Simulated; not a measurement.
# The cost of calculations on C5H5FOSi

C5H5FOSi (SMILES O=CC1=C[SiH2]C=C1F) has 13 atoms, and is taken here as neutral and with spin multiplicity 1. A run at the r²SCAN-D4/def2-SVP level (141 basis functions) needed 3.6 s, on 2 threads of an Intel Xeon Platinum 8259CL (Cascade Lake).

Neighbour distances include: Si–C 1.88 to 1.89 Å, C–F 1.34 Å, C–O 1.20 Å, C–C 1.34 to 1.47 Å. Single points, computed with an electronic-structure code. Each one ran with 2 threads of an Intel Xeon Platinum 8259CL (Cascade Lake).
- r²SCAN-D4 (def2-SVP, 141 functions; no search from other starts): 3.6 s; energy −657.45986 hartree, HOMO–LUMO gap 2.85 eV
- HF (STO-3G, 49 functions): 0.59 s; energy −647.34858 hartree

No cost ratio is given, since the runs differ in settings.

The r²SCAN-D4/def2-SVP run was launched with `dft run input.yaml --threads 2 --pin off --max-ram 5220MiB --events-out events.jsonl --progress --plain --runs-dir runs`.

Each time is the wall time of a single run on a host shared with other jobs, which makes it rough. The times of the program are those of a development build of December 2026. Unless noted, its times include a search for a lower state from other starts. Results belong to these settings; their convergence is not shown here.
